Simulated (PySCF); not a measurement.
# Timings for C7H11BrO: CAM-B3LYP and B3LYP

C7H11BrO (SMILES COC12CCC(Br)C1C2) has 20 atoms, and is taken here as neutral and with spin multiplicity 1. An NMR calculation at the B3LYP/pcSseg-1 level (232 basis functions) needed 37 s in PySCF, on 1 thread of an AMD EPYC 9R45 (Zen 5). Every run below took under a minute.

Neighbour distances: C–Br 1.96 Å, C–O 1.39 to 1.41 Å, C–C 1.50 to 1.53 Å, C–H 1.08 to 1.10 Å. NMR calculations, run with PySCF 2.14.0 (with in-house routines). Settings: pcSseg-1 (232 functions); density fitting. Each one ran with 1 thread of an AMD EPYC 9R45 (Zen 5).
- B3LYP (continuum solvent, water): 37 s; mean C shielding 130.1 ppm, mean H shielding 29.25 ppm, HOMO–LUMO gap 6.75 eV
- CAM-B3LYP (continuum solvent, acetone): 43 s; mean C shielding 134.4 ppm, mean H shielding 29.23 ppm, HOMO–LUMO gap 9.76 eV

No cost ratio is given, since the runs differ in settings.

Times are wall-clock times, each measured once on a shared host, where other jobs can slow it. The results hold for the settings shown, and need not be converged.
